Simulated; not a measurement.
# C2H4F2Si at 11 levels of theory: results, times and hardware

C2H4F2Si (SMILES FC1[SiH2]C1F) has 9 atoms, and is taken here as neutral and with spin multiplicity 1. A run at the CCSD(T)/def2-TZVPP level (222 basis functions) took 3.4 min, on 2 threads of an Arm Neoverse V1.

Neighbour distances include: Si–C 1.88 Å, C–F 1.37 Å, C–C 1.49 Å, Si–H 1.48 Å. Single points, computed with an electronic-structure code. Each one ran with 2 threads of an Arm Neoverse V1.

| Method | Basis | Energy (hartree) | Correlation energy (hartree) | HOMO–LUMO gap (eV) | Dipole (D) | Wall time | Notes |
| --- | --- | --- | --- | --- | --- | --- | --- |
| LDA | def2-TZVPP (222 functions) | −564.70165 | – | 4.94 | – | 1.8 s |  |
| revPBE-D4 | def2-TZVPP (222 functions) | −567.72160 | – | 5.00 | – | 3.0 s |  |
| B97M-V | def2-TZVPP (222 functions) | −567.70547 | – | 5.46 | – | 14 s |  |
| r²SCAN-D4 | def2-TZVPP (222 functions) | −567.69657 | – | 5.49 | 1.89 | 7.5 s | also forces |
| HSE06-D4 | def2-TZVPP (222 functions) | −567.43063 | – | 6.29 | – | 4.5 s |  |
| PBE0-D4 | def2-TZVPP (222 functions) | −567.44998 | – | 7.07 | – | 4.3 s |  |
| r²SCANh-D4 | def2-TZVPP (222 functions) | −567.67967 | – | 6.25 | – | 7.5 s |  |
| PBE-QIDH | def2-TZVPP (222 functions) | −567.31857 | – | – | – | 8.5 s | 9 frozen orbitals |
| MP2 | def2-QZVPP (418 functions) | −566.96208 | −1.02308 | – | – | 40 s | 9 frozen orbitals |
| RPA@PBE | def2-TZVPP (222 functions) | −567.35637 | −1.50422 | – | – | 8.0 s | 9 frozen orbitals |
| CCSD(T) | def2-TZVPP (222 functions) | −566.92839 | −1.01061 | – | – | 3.4 min | 9 frozen orbitals |

With matching settings and hardware, PBE-QIDH/def2-TZVPP took about 4.9 times as long as LDA/def2-TZVPP, RPA@PBE/def2-TZVPP about 4.6 times and CCSD(T)/def2-TZVPP about 120 times. No ratio to LDA/def2-TZVPP is drawn for r²SCAN-D4/def2-TZVPP or MP2/def2-QZVPP, since the runs differ in settings.

The CCSD(T)/def2-TZVPP run was launched with `dft run in.yaml --threads 2 --pin off --events-out ev --progress --plain --max-ram 4352MiB`.

Each time is the wall time of a single run on a shared host, where other jobs can slow it. The program was a development build of December 2026, and later builds may differ in speed. Unless noted, its times include a search for a lower state from other starts. The results hold for the settings shown, and need not be converged.
